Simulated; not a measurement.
# How long does r²SCAN take for CH4AlOSi?

CH4AlOSi (SMILES C=[Si][O][AlH2]) has 8 atoms, and is taken here as neutral and with spin multiplicity 2. A run at the r²SCAN-D4/def2-SVP level (84 basis functions) needed 3.3 s, on 2 threads of an Arm Neoverse V1. Every run below took under ten seconds.

Neighbour distances include: Si–O 1.64 Å, Al–O 1.66 Å, Si–C 1.80 Å, Al–H 1.53 to 1.54 Å. Single points, computed with an electronic-structure code. Settings: unrestricted. Each one ran with 2 threads of an Arm Neoverse V1.

| Method | Basis | Energy (hartree) | Wall time | Notes |
| --- | --- | --- | --- | --- |
| r²SCAN-D4 | def2-SVP (84 functions) | −647.26394 | 3.3 s | no search from other starts |
| HF | STO-3G (32 functions) | −638.14820 | 0.26 s |  |

No cost ratio is given, since the runs differ in settings. ⟨S²⟩ of the unrestricted determinant reaches 0.95, against 0.75 for a pure spin state.

The r²SCAN-D4/def2-SVP run was launched with `dft run input.yaml --threads 2 --pin off --max-ram 4350MiB --events-out events.jsonl --progress --plain --runs-dir runs`.

Each time is the wall time of a single run on a shared host, where other jobs can slow it. The times of the program are those of a development build of December 2026. Unless noted, its times include a search for a lower state from other starts. The results hold for the settings shown, and need not be converged.
